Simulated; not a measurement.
CH3NSTe: results and run times by method

CH3NSTe has 7 atoms, and is taken here with a charge of +1 and with spin multiplicity 2. A run at the MP2/def2-TZVPD level (206 basis functions) finished in 18 s, on 2 threads of an Arm Neoverse V2. Every run below took under a minute.

Neighbour distances include: C–Te 2.12 Å, C–S 1.77 Å, C–N 1.26 Å, Te–H 1.66 Å. Single points, run with an electronic-structure code. Settings: def2-TZVPD (206 functions); core potential. Each run used 2 threads of an Arm Neoverse V2.

Method  Energy (hartree)  Correlation energy (hartree)  Wall time  Notes
B3LYP   −760.68590        –                             54 s       restricted open-shell; also forces
MP2     −759.27273        −0.95003                      18 s       11 frozen orbitals; unrestricted

No cost ratio is given, since the runs differ in settings. ⟨S²⟩ of the unrestricted determinant reaches 0.94, against 0.75 for a pure spin state.

The MP2 run was launched with:
    dft run in.yaml --threads 2 --pin off --events-out ev --progress --plain --max-ram 4352MiB

Each time is the wall time of a single run on a host shared with other jobs, which makes it rough. The times of the program are those of a development build of December 2026. Unless noted, its times include a search for a lower state from other starts. The results hold for the settings shown, and need not be converged.
